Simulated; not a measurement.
The cost of calculations on SiNH6O3F

SiNH6O3F has 12 atoms, and is taken here as neutral and with spin multiplicity 1. A geometry optimisation at the PBE0-D4/cc-pVDZ level (118 basis functions) finished in 23 s, on 4 threads of an Arm Neoverse V1. Every run below took under a minute.

Neighbour distances at the start include: Si–O 1.67 to 1.68 Å, Si–N 1.79 Å, F–H 0.93 Å, O–H 0.96 to 0.97 Å. No bond of normal length joins SiNH5O3 and HF, which come within 1.85 Å. Geometry optimisation, computed with an electronic-structure code. Settings: cc-pVDZ (118 functions). PBE0-D4 took 23 s on 4 threads of an Arm Neoverse V1. Result: energy −673.05688 hartree, dipole 2.28 D.

Neighbour distances at the start include: Si–O 1.67 to 1.69 Å, Si–N 1.80 Å, F–H 0.94 Å, O–H 0.97 Å. No bond of normal length joins SiNH5O3 and HF, which come within 2.25 Å. Geometry optimisation, run with an electronic-structure code. Settings: def2-SVP (118 functions). revPBE-D4 took 27 s on 4 threads of an Arm Neoverse V1. Result: energy −673.00550 hartree, dipole 2.53 D.

The PBE0-D4/cc-pVDZ run was launched with:
    dft run input.yaml --threads 4 --pin off --max-ram 5120MiB --backend cpu --events-out ev --progress --plain --runs-dir out

Each time is the wall time of a single run on a shared host, where other jobs can slow it. The times of the program are those of a development build of December 2026. Unless noted, its times include a search for a lower state from other starts. Results belong to these settings; their convergence is not shown here.
